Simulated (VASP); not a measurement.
# NiPS at 2 levels of theory: results, times and hardware

The system is a crystal of composition NiPS. A run at the r²SCAN level (12 atoms, 5×5×5 k mesh) finished in 6.8 min in VASP, with 1 MPI rank on an Intel Xeon.

Cell: 12 atoms, space group P2_13, edges of 5.539 Å, angles of 90°, 14.16 Å³ per atom. Single points with forces and stress, run with VASP 6.6.1. Settings: a 5×5×5 k mesh.
- PBE (plane waves to 520 eV with PAW (Ni, P, S); spin-polarised; also populations): 5.3 min with 1 MPI rank on an Intel Xeon Platinum 8259CL (Cascade Lake); no gap, pressure 0.8 GPa, largest force 0.446 eV/Å
- r²SCAN (plane waves to 660 eV with PAW (Ni, P, S); no spin polarisation): 6.8 min with 1 MPI rank on an Intel Xeon; no gap, pressure −1.3 GPa, largest force 0.540 eV/Å

No ratio is drawn from the two times, since the runs differ in hardware and settings. The time of r²SCAN includes a first step with PBE, which took 2.2 min.

Each step of the r²SCAN run was launched with `mpirun -np 1 vasp_std > vasp.out`.

Times are wall-clock times, each measured once on a host shared with other jobs, which makes it rough. The results hold for the settings shown, and need not be converged.
